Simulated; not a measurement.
# CH6AlSi2 at 3 levels of theory: results, times and hardware

CH6AlSi2 has 10 atoms, and is taken here with a charge of +1 and with spin multiplicity 1. A run at the CCSD(T)/def2-SVP level (98 basis functions) needed 7.2 s, on 1 thread of an Intel Xeon at 2.7 GHz.

Neighbour distances include: Si–Si 2.36 Å, Al–Si 2.49 to 2.76 Å, Si–C 1.81 Å, Al–C 2.07 Å. Single points, computed with an electronic-structure code. Hardware for each run: 1 thread of an Intel Xeon at 2.7 GHz.

| Method | Basis | Energy (hartree) | Correlation energy (hartree) | HOMO–LUMO gap (eV) | Wall time | Notes |
| --- | --- | --- | --- | --- | --- | --- |
| PBE0 | def2-TZVPD (220 functions) | −862.45587 | – | 3.98 | 13 s | also forces |
| MP2 | def2-TZVPP (241 functions) | −861.36017 | −0.46142 | – | 18 s | 16 frozen orbitals |
| CCSD(T) | def2-SVP (98 functions) | −861.01180 | −0.44737 | – | 7.2 s | 16 frozen orbitals |

No ratio to PBE0/def2-TZVPD is drawn for MP2/def2-TZVPP or CCSD(T)/def2-SVP, since the runs differ in settings.

The CCSD(T)/def2-SVP run was launched with `dft run input.yaml --threads 1 --pin off --max-ram 2610MiB --events-out events.jsonl --progress --plain --runs-dir runs`.

Each time is the wall time of a single run on a shared host, where other jobs can slow it. The times of the program are those of a development build of December 2026. Unless noted, its times include a search for a lower state from other starts. The results hold for the settings shown, and need not be converged.
